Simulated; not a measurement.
# How long does PBE0 take for Sr4S5?

Sr4S5 has 9 atoms, and is taken here as neutral and with spin multiplicity 1. A run at the PBE0-D4/def2-TZVPD level (362 basis functions) took 51 s, on 4 threads of an Intel Xeon at 2.5 GHz. Every run below took under five minutes.

Neighbour distances: Sr–Sr 3.49 to 3.96 Å, Sr–S 2.74 to 2.98 Å. Single points, run with an electronic-structure code. Settings: no search from other starts. Hardware for each run: 4 threads of an Intel Xeon at 2.5 GHz.

| Method | Basis | Energy (hartree) | HOMO–LUMO gap (eV) | Dipole (D) | Wall time | Notes |
| --- | --- | --- | --- | --- | --- | --- |
| PBE-D4 | def2-TZVPD (362 functions) | −2113.55028 | 0.03 | – | 33 s | core potential; started from an earlier run |
| HF | STO-3G (133 functions) | −14362.61341 | – | 2.41 | 11 s | also forces |
| PBE0-D4 | def2-TZVPD (362 functions) | −2113.66966 | 1.13 | – | 51 s | core potential |
| r²SCAN0-D4 | def2-TZVPD (362 functions) | −2114.20661 | 1.17 | – | 78 s | core potential; started from an earlier run |

No ratio to PBE-D4/def2-TZVPD is drawn for PBE0-D4/def2-TZVPD or r²SCAN0-D4/def2-TZVPD, because of different settings or a start from an earlier run.

The PBE0-D4/def2-TZVPD run was launched with `dft run in.yaml --threads 4 --pin off --events-out ev --progress --plain --max-ram 6963MiB`.

Each time is the wall time of a single run on a shared host, where other jobs can slow it. The times of the program are those of a development build of December 2026. The results hold for the settings shown, and need not be converged.
